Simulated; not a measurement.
C6H15GeO3: results and run times by method

C6H15GeO3 has 25 atoms, and is taken here as neutral and with spin multiplicity 2. A run at the CCSD(T)/def2-TZVP level (399 basis functions) needed 7.2 min, on one NVIDIA H100 GPU and 4 threads of an AMD EPYC 7R13 (Zen 3). Every run below took under ten minutes.

Neighbour distances: Ge–O 1.78 to 1.79 Å, C–O 1.41 Å, C–C 1.51 Å, C–H 1.10 to 1.11 Å. Single points, computed with an electronic-structure code. Settings: unrestricted. Each run used one NVIDIA H100 GPU and 4 threads of an AMD EPYC 7R13 (Zen 3).

Method     Basis                      Energy (hartree)  Dipole (D)  Wall time  Notes
LDA        def2-TZVPP                 −2533.54555       0.24        3.1 s      also forces
PBE-D4     def2-TZVPP                 −2539.68850       0.19        3.5 s      also forces
B97M-V     def2-TZVPP                 −2540.10419       0.17        6.4 s      also forces
r²SCAN-D4  def2-TZVPP                 −2540.29554       0.19        4.5 s      also forces
B3LYP-D4   def2-TZVPP                 −2540.64708       0.25        3.7 s      also forces
PBE0-D4    def2-TZVPP                 −2539.77400       0.25        3.9 s      also forces
ωB97M-V    def2-TZVPP                 −2540.23622       0.35        6.9 s      also forces
B2PLYP     def2-TZVPP                 −2539.81295       –           4.5 s
MP2        def2-TZVPP                 −2538.10174       –           3.0 s
CCSD(T)    def2-TZVP (399 functions)  −2538.20875       –           7.2 min

No ratio to PBE-D4/def2-TZVPP is drawn for the higher levels, because of different settings or searches for a lower state.

Each time is the wall time of a single run on a host shared with other jobs, which makes it rough. Other jobs may have used the GPU too. The program was a development build of December 2026, and later builds may differ in speed. Unless noted, its times include a search for a lower state from other starts. Results belong to these settings; their convergence is not shown here.
